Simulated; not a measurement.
# C4H10BNS at 2 levels of theory: results, times and hardware

C4H10BNS (SMILES CSBNC1CC1) has 17 atoms, and is taken here as neutral and with spin multiplicity 1. A run at the r²SCAN-D4/def2-SVP level (152 basis functions) finished in 2.2 s, on 4 threads of an Arm Neoverse V1. Every run below took under ten seconds.

Neighbour distances include: C–S 1.83 Å, B–S 1.80 Å, C–N 1.43 Å, C–C 1.50 Å. Single points, computed with an electronic-structure code. Hardware for each run: 4 threads of an Arm Neoverse V1.
- r²SCAN-D4 (def2-SVP, 152 functions; no search from other starts): 2.2 s; energy −635.79641 hartree
- HF (STO-3G, 49 functions): 0.20 s; energy −626.78389 hartree

No ratio is drawn from the two times, since the runs differ in settings.

The r²SCAN-D4/def2-SVP run was launched with `dft run input.yaml --threads 4 --pin off --max-ram 7830MiB --events-out events.jsonl --progress --plain --runs-dir runs`.

Times are wall-clock times, each measured once on a host shared with other jobs, which makes it rough. The times of the program are those of a development build of December 2026. Unless noted, its times include a search for a lower state from other starts. Results belong to these settings; their convergence is not shown here.
